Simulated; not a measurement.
What PBE and r²SCAN cost for ScBi

The system is a crystal of composition ScBi. A run at the r²SCAN level (8 atoms, 6×6×2 k mesh) finished in 20 s, on 2 threads of an Arm Neoverse V2. Every run below took under a minute.

Cell: 8 atoms, space group P6_3mc, edges of 5.062, 5.062 and 11.794 Å, angles of 90°, 90° and 120°, 32.71 Å³ per atom. Single points with forces and stress, computed with an electronic-structure code. Settings: a 6×6×2 k mesh; no spin polarisation. Hardware for each run: 2 threads of an Arm Neoverse V2.

Method  Basis        Gap (eV)  Pressure (GPa)  Largest force (eV/Å)  Wall time  Notes
PBE     PAW, 420 eV  none      0.6             0.161                 11 s       also bands on a path
r²SCAN  PAW, 500 eV  none      0.0             0.004                 20 s

No cost ratio is given, since the runs differ in settings.

The r²SCAN run was launched with:
    dft run input.yaml --threads 2 --pin off --max-ram 3686MiB --backend cpu --events-out ev --progress --plain --runs-dir out

Times are wall-clock times, each measured once on a shared host, where other jobs can slow it. The times of the program are those of a development build of December 2026. The results hold for the settings shown, and need not be converged.
